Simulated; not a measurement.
# The cost of calculations on CoN3H6

CoN3H6 has 10 atoms, and is taken here as neutral and with spin multiplicity 3, which need not be its ground state. A run at the CCSD(T)/def2-TZVP level (174 basis functions) finished in 5.9 min, on 4 threads of an Intel Xeon 6975P-C (Granite Rapids), building on an earlier run. Every run below took under ten minutes.

Neighbour distances: Co–N 1.79 to 1.81 Å, N–H 1.02 Å. Single points, run with an electronic-structure code. Settings: unrestricted; no search from other starts. Each run used 4 threads of an Intel Xeon 6975P-C (Granite Rapids).

| Method | Basis | Energy (hartree) | Correlation energy (hartree) | Wall time | Notes |
| --- | --- | --- | --- | --- | --- |
| PBE-D4 | def2-TZVP (174 functions) | −1550.31272 | – | 1.9 s | started from an earlier run |
| B97M-V | def2-TZVP (174 functions) | −1550.39198 | – | 14 s | started from an earlier run |
| r²SCAN-D4 | def2-TZVP (174 functions) | −1550.62960 | – | 4.2 s | started from an earlier run |
| HF | STO-3G (39 functions) | −1531.10045 | – | 0.35 s |  |
| HSE06-D4 | def2-TZVP (174 functions) | −1550.27214 | – | 6.5 s | started from an earlier run |
| PBE0-D4 | def2-TZVP (174 functions) | −1550.28635 | – | 6.5 s | started from an earlier run |
| CCSD(T) | def2-TZVP (174 functions) | −1549.48476 | −1.24145 | 5.9 min | 8 frozen orbitals; started from an earlier run |

No ratio to PBE-D4/def2-TZVP is drawn for the higher levels, because of different settings or a start from an earlier run. ⟨S²⟩ of the unrestricted determinant reaches 3.02, against 2.00 for a pure spin state. The T1 diagnostic reaches 0.093, so coupled cluster is less dependable here than usual.

The CCSD(T)/def2-TZVP run was launched with `dft run in.yaml --threads 4 --pin off --events-out ev --progress --plain --max-ram 4787MiB`.

Each time is the wall time of a single run on a host shared with other jobs, which makes it rough. The times of the program are those of a development build of December 2026. Results belong to these settings; their convergence is not shown here.
